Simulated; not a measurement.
# What PBE and CCSD(T) cost for B6Bi

B6Bi has 7 atoms, and is taken here with a charge of +1 and with spin multiplicity 1. A run at the CCSD(T)/def2-TZVPP level (236 basis functions) finished in 5.7 min, on 4 threads of an Arm Neoverse V2, building on an earlier run. Every run below took under ten minutes.

Neighbour distances: B–Bi 2.29 to 2.62 Å, B–B 1.57 to 1.75 Å. Single points, computed with an electronic-structure code. Settings: no search from other starts; core potential; started from an earlier run. Hardware for each run: 4 threads of an Arm Neoverse V2.

| Method | Basis | Energy (hartree) | Correlation energy (hartree) | HOMO–LUMO gap (eV) | Wall time | Notes |
| --- | --- | --- | --- | --- | --- | --- |
| PBE-D4 | def2-TZVP (236 functions) | −363.12283 | – | 1.95 | 2.6 s | also forces |
| B97M-V | def2-TZVP (236 functions) | −363.40338 | – | 2.26 | 9.0 s |  |
| r²SCAN-D4 | def2-TZVP (236 functions) | −363.31636 | – | 2.22 | 4.4 s |  |
| PBE0-D4 | def2-TZVP (236 functions) | −363.10935 | – | 3.53 | 3.9 s |  |
| r²SCAN0-D4 | def2-TZVP (236 functions) | −363.23960 | – | 3.68 | 5.5 s |  |
| ωB97X-V | def2-TZVP (236 functions) | −363.22479 | – | 7.39 | 8.5 s |  |
| MP2 | def2-TZVP (236 functions) | −362.18389 | −0.98540 | – | 3.8 s | 10 frozen orbitals |
| CCSD(T) | def2-TZVPP (236 functions) | −362.21300 | −1.01451 | – | 5.7 min | 10 frozen orbitals |

No ratio to PBE-D4/def2-TZVP is drawn for the higher levels, since the runs differ in settings.

The CCSD(T)/def2-TZVPP run was launched with `dft run in.yaml --threads 4 --pin off --events-out ev --progress --plain --max-ram 4787MiB`.

Times are wall-clock times, each measured once on a shared host, where other jobs can slow it. The times of the program are those of a development build of December 2026. Results belong to these settings; their convergence is not shown here.
